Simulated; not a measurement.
Ag2Ga2TeSe3: results and run times by method

The system is a crystal of composition Ag2Ga2TeSe3. A run at the HSE06 level (8 atoms, 4×4×4 k mesh) took 6.3 min, on 4 threads of an Arm Neoverse V2. Every run below took under ten minutes.

Cell: 8 atoms, space group C2, edges of 7.043, 7.043 and 6.170 Å, angles of 114.8°, 114.8° and 50.8°, 26.26 Å³ per atom. Single points with forces and stress, computed with an electronic-structure code. Settings: no spin polarisation.

Method  Basis        k mesh  Gap (eV)  Pressure (GPa)  Largest force (eV/Å)  Wall time  Hardware                    Notes
PBE     PAW, 420 eV  6×6×6   0.35      1.8             0.224                 46 s       4 threads, Arm Neoverse V2  also bands on a path and fields on a grid
r²SCAN  PAW, 500 eV  4×4×4   0.80      0.0             0.005                 43 s       2 threads, Arm Neoverse V1
HSE06   PAW, 420 eV  4×4×4   1.32      0.4             0.059                 6.3 min    4 threads, Arm Neoverse V2  also bands on a path
PBE0    PAW, 420 eV  4×4×4   1.93      0.3             0.077                 6.2 min    4 threads, Arm Neoverse V2  also bands on a path

No ratio to PBE is drawn for r²SCAN, HSE06 or PBE0, since the runs differ in hardware or settings.

Starting cell: 8 atoms, space group C2, edges of 7.162, 7.162 and 6.192 Å, angles of 114.6°, 114.6° and 50.3°, 27.14 Å³ per atom. Relaxation of cell and atoms, computed with an electronic-structure code. Settings: plane waves to 500 eV with PAW; a 4×4×4 k mesh; no spin polarisation. r²SCAN took 90 s on 4 threads of an Arm Neoverse V2. Result: relaxed volume 26.26 Å³/atom, gap 0.80 eV.

The HSE06 run was launched with:
    dft run input.yaml --threads 4 --pin off --max-ram 5529MiB --backend cpu --events-out ev --progress --plain --runs-dir out

Times are wall-clock times, each measured once on a shared host, where other jobs can slow it. The times of the program are those of a development build of December 2026. Gaps are read on the k mesh, which can miss the band edges. Results belong to these settings; their convergence is not shown here.
